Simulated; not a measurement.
# Timings for GeI2Cl2: MP2 and CCSD(T)

GeI2Cl2 has 5 atoms, and is taken here as neutral and with spin multiplicity 3, which need not be its ground state. A run at the CCSD(T)/def2-SVP level (120 basis functions) took 2.8 min, on 2 threads of an Arm Neoverse V1. Every run below took under five minutes.

Neighbour distances: I–I 3.28 Å, Ge–I 2.67 to 3.02 Å, Ge–Cl 2.18 Å. Single points, run with an electronic-structure code. Settings: unrestricted; core potential. Each run used 2 threads of an Arm Neoverse V1.
- MP2 (def2-TZVPP, 232 functions; 27 frozen orbitals): 42 s; energy −3589.39200 hartree, correlation energy −1.59032 hartree
- CCSD(T) (def2-SVP, 120 functions; 27 frozen orbitals): 2.8 min; energy −3587.95480 hartree, correlation energy −0.75718 hartree

No ratio is drawn from the two times, since the runs differ in settings.

The CCSD(T)/def2-SVP run was launched with `dft run input.yaml --threads 2 --pin off --max-ram 5220MiB --events-out events.jsonl --progress --plain --runs-dir runs`.

Each time is the wall time of a single run on a host shared with other jobs, which makes it rough. The program was a development build of December 2026, and later builds may differ in speed. Unless noted, its times include a search for a lower state from other starts. Results belong to these settings; their convergence is not shown here.
